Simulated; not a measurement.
# CHClOSi: results and run times by method

CHClOSi (SMILES [O-]C=[Si]Cl) has 5 atoms, and is taken here with a charge of −1 and with spin multiplicity 2. A run at the CCSD(T)/def2-SVPD level (102 basis functions) needed 20 s, on 2 threads of an Arm Neoverse V1. Every run below took under a minute.

Neighbour distances: Si–Cl 2.25 Å, Si–C 1.90 Å, C–O 1.25 Å, C–H 1.14 Å. Single points, computed with an electronic-structure code. Settings: unrestricted. Hardware for each run: 2 threads of an Arm Neoverse V1.

| Method | Basis | Energy (hartree) | Correlation energy (hartree) | Wall time | Notes |
| --- | --- | --- | --- | --- | --- |
| PBE0 | def2-TZVPD (175 functions) | −863.34151 | – | 7.5 s | also forces |
| MP2 | def2-TZVPPD (193 functions) | −862.51963 | −0.67632 | 6.0 s | 12 frozen orbitals |
| CCSD(T) | def2-SVPD (102 functions) | −862.07551 | −0.60978 | 20 s | 12 frozen orbitals |

No ratio to PBE0/def2-TZVPD is drawn for MP2/def2-TZVPPD or CCSD(T)/def2-SVPD, since the runs differ in settings.

Another geometry was used too. Neighbour distances: Si–Cl 2.35 Å, Si–C 1.85 Å, C–O 1.26 Å, C–H 1.12 Å. Single point, run with an electronic-structure code. Settings: def2-SVPD (102 functions); unrestricted; no search from other starts. r²SCAN-D4 took 3.9 s on 2 threads of an Arm Neoverse V1. Result: energy −863.25207 hartree.

The CCSD(T)/def2-SVPD run was launched with `dft run input.yaml --threads 2 --pin off --max-ram 4350MiB --events-out events.jsonl --progress --plain --runs-dir runs`.

Times are wall-clock times, each measured once on a shared host, where other jobs can slow it. The program was a development build of December 2026, and later builds may differ in speed. Unless noted, its times include a search for a lower state from other starts. Results belong to these settings; their convergence is not shown here.
